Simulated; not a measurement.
What PBE and HSE06 cost for LaHTe

The system is a crystal of composition LaHTe. A run at the HSE06 level (3 atoms, 6×6×4 k mesh) took 6.9 min, on 1 thread of an Intel Xeon 6975P-C (Granite Rapids).

Cell: 3 atoms, space group P-6m2, edges of 4.238, 4.238 and 4.434 Å, angles of 90°, 90° and 120°, 22.98 Å³ per atom. Single points, run with an electronic-structure code. Settings: no spin polarisation. Hardware for each run: 1 thread of an Intel Xeon 6975P-C (Granite Rapids).

Method  Basis        k mesh  Gap (eV)  Pressure (GPa)  Wall time  Notes
PBE     PAW, 420 eV  6×6×6   1.69      –               2.6 s      started from an earlier run; also analysis of states
r²SCAN  PAW, 500 eV  6×6×6   2.11      0.3             4.4 s      also forces and stress
HSE06   PAW, 420 eV  6×6×4   2.45      −0.7            6.9 min    also forces, stress, bands on a path, DOS, populations and fields on a grid

No ratio to PBE is drawn for r²SCAN or HSE06, since the runs differ in settings.

The HSE06 run was launched with:
    dft run input.yaml --threads 1 --pin off --max-ram 2560MiB --backend cpu --events-out ev --progress --plain --runs-dir out

Times are wall-clock times, each measured once on a shared host, where other jobs can slow it. The times of the program are those of a development build of December 2026. Gaps are read on the k mesh, which can miss the band edges. Results belong to these settings; their convergence is not shown here.
